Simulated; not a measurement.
# Timings for CdTe: PBE, HSE06 and more

The system is a periodic cell of composition CdTe. A run at the HSE06 level (64 atoms, 1×1×1 shifted k mesh) needed 2.9 min, on one NVIDIA GB300 GPU and 8 threads of an Arm Neoverse V2.

Cell: 64 atoms, space group F-43m, edges of 12.979 Å, angles of 90°, 34.16 Å³ per atom. Single points with forces, populations and analysis of states, computed with an electronic-structure code. Settings: a 1×1×1 shifted k mesh; no spin polarisation; symmetry off.
- LDA (plane waves to 420 eV with PAW): 98 s on one NVIDIA H100 GPU and 2 threads of an AMD EPYC 7R13 (Zen 3); gap 1.59 eV, largest force 0.033 eV/Å
- PBE (plane waves to 420 eV with PAW): 88 s on one NVIDIA H100 GPU and 2 threads of an AMD EPYC 7R13 (Zen 3); gap 1.77 eV, largest force 0.032 eV/Å
- r²SCAN (plane waves to 500 eV with PAW): 35 s on one NVIDIA GB300 GPU and 8 threads of an Arm Neoverse V2; gap 2.21 eV, largest force 0.031 eV/Å
- HSE06 (plane waves to 420 eV with PAW): 2.9 min on one NVIDIA GB300 GPU and 8 threads of an Arm Neoverse V2; gap 2.60 eV, largest force 0.027 eV/Å
- PBE0 (plane waves to 420 eV with PAW): 10 min on one NVIDIA H100 GPU and 2 threads of an AMD EPYC 7R13 (Zen 3); gap 3.25 eV, largest force 0.026 eV/Å

No ratio to PBE is drawn for r²SCAN, HSE06 or PBE0, because of different hardware or settings or a GPU on a shared host. From PBE to HSE06 the gap goes from 1.77 to 2.60 eV.

The PBE0 run was launched with `dft run in.yaml --threads 2 --pin off --max-ram 30400MiB --runs-dir r --events-out ev --progress --plain --backend cuda --devices 0, --max-vram 18GiB`.

Each time is the wall time of a single run on a shared host, where other jobs can slow it. Other jobs may have used the GPU too. The times of the program are those of a development build of December 2026. Gaps are read on the k mesh, which can miss the band edges. The results hold for the settings shown, and need not be converged.
